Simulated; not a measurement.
# The cost of calculations on B7H7

B7H7 has 14 atoms, and is taken here with a charge of −1 and with spin multiplicity 2. A run at the PBE-QIDH/def2-TZVPD level (322 basis functions) finished in 51 s, on 4 threads of an Arm Neoverse V1, building on an earlier run. Every run below took under five minutes.

Neighbour distances: B–B 1.64 to 1.83 Å, B–H 1.20 to 1.22 Å. Single points, run with an electronic-structure code. Settings: def2-TZVPD (322 functions); unrestricted; no search from other starts; started from an earlier run. Hardware for each run: 4 threads of an Arm Neoverse V1.
- PBE-D4 (also forces): 15 s; energy −177.94853 hartree
- r²SCAN-D4: 33 s; energy −178.12001 hartree
- PBE0-D4: 53 s; energy −177.99629 hartree
- ωB97M-V: 3.1 min; energy −178.11908 hartree
- PBE-QIDH (7 frozen orbitals): 51 s; energy −177.94277 hartree

No ratio to PBE-D4 is drawn for the higher levels, since the runs differ in settings.

The PBE-QIDH run was launched with `dft run in.yaml --threads 4 --pin off --events-out ev --progress --plain --max-ram 4787MiB`.

Each time is the wall time of a single run on a host shared with other jobs, which makes it rough. The program was a development build of December 2026, and later builds may differ in speed. Results belong to these settings; their convergence is not shown here.
